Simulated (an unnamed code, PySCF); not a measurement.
# What CCSD(T) cost for C4H7N3Si

C4H7N3Si (SMILES [SiH3]Cc1ncncn1) has 15 atoms, and is taken here as neutral and with spin multiplicity 1. A run at the CCSD(T)/def2-SVP level (151 basis functions) needed 43 s in the unnamed code, on 4 threads of an Arm Neoverse V1.

Neighbour distances include: Si–C 1.92 Å, C–N 1.32 to 1.34 Å, C–C 1.46 Å, Si–H 1.46 Å. NMR calculations, run with PySCF 2.14.0 (with in-house routines). Settings: density fitting.

| Method | Basis | Mean C shielding (ppm) | Mean H shielding (ppm) | HOMO–LUMO gap (eV) |
| --- | --- | --- | --- | --- |
| LDA | 6-311G** (194 functions) | 44.5 | 26.18 | 3.67 |
| PBE0 | pcSseg-1 (178 functions) | 47.0 | 26.53 | 6.41 |

Another geometry was used too. Neighbour distances include: Si–C 1.91 Å, C–N 1.34 to 1.35 Å, C–C 1.49 Å, Si–H 1.50 Å. Single points, run with the unnamed code. Each run used 4 threads of an Arm Neoverse V1.

| Method | Basis | Energy (hartree) | Correlation energy (hartree) | Wall time | Notes |
| --- | --- | --- | --- | --- | --- |
| MP2 | def2-TZVPP (357 functions) | −609.29817 | −1.34067 | 12 s | 12 frozen orbitals |
| CCSD(T) | def2-SVP (151 functions) | −608.69120 | −1.19692 | 43 s | 12 frozen orbitals |

No cost ratio is given, since the runs differ in settings.

Another geometry was used too. Neighbour distances include: Si–C 1.92 Å, C–N 1.32 to 1.34 Å, C–C 1.47 Å, Si–H 1.46 Å. Single point, run with the unnamed code. Settings: def2-SVP (151 functions); no search from other starts. r²SCAN-D4 took 2.6 s on 4 threads of an Arm Neoverse V1. Result: energy −609.84396 hartree.

The CCSD(T)/def2-SVP run was launched with `dft run input.yaml --threads 4 --pin off --max-ram 7830MiB --events-out events.jsonl --progress --plain --runs-dir runs`.

Each time is the wall time of a single run on a shared host, where other jobs can slow it. The unnamed code was a development build of December 2026, and later builds may differ in speed. Unless noted, its times include a search for a lower state from other starts. Results belong to these settings; their convergence is not shown here.
